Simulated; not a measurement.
# How long does r²SCAN take for SiN3H3?

SiN3H3 has 7 atoms, and is taken here with a charge of +1 and with spin multiplicity 2. A run at the r²SCAN-D4/def2-SVP level (75 basis functions) needed 13 s, on 1 thread of an AMD EPYC (Zen 3). Every run below took under a minute.

Neighbour distances: Si–N 1.75 Å, N–N 1.26 to 1.34 Å, N–H 1.01 to 1.03 Å. Single points, computed with an electronic-structure code. Settings: unrestricted. Each run used 1 thread of an AMD EPYC (Zen 3).

| Method | Basis | Energy (hartree) | Wall time | Notes |
| --- | --- | --- | --- | --- |
| r²SCAN-D4 | def2-SVP (75 functions) | −454.82143 | 13 s | no search from other starts |
| HF | STO-3G (27 functions) | −448.26902 | 3.3 s |  |

No cost ratio is given, since the runs differ in settings. ⟨S²⟩ of the unrestricted determinant reaches 1.21, against 0.75 for a pure spin state.

The r²SCAN-D4/def2-SVP run was launched with `dft run input.yaml --threads 1 --pin off --max-ram 2610MiB --events-out events.jsonl --progress --plain --runs-dir runs`.

Times are wall-clock times, each measured once on a host shared with other jobs, which makes it rough. The program was a development build of December 2026, and later builds may differ in speed. Unless noted, its times include a search for a lower state from other starts. Results belong to these settings; their convergence is not shown here.
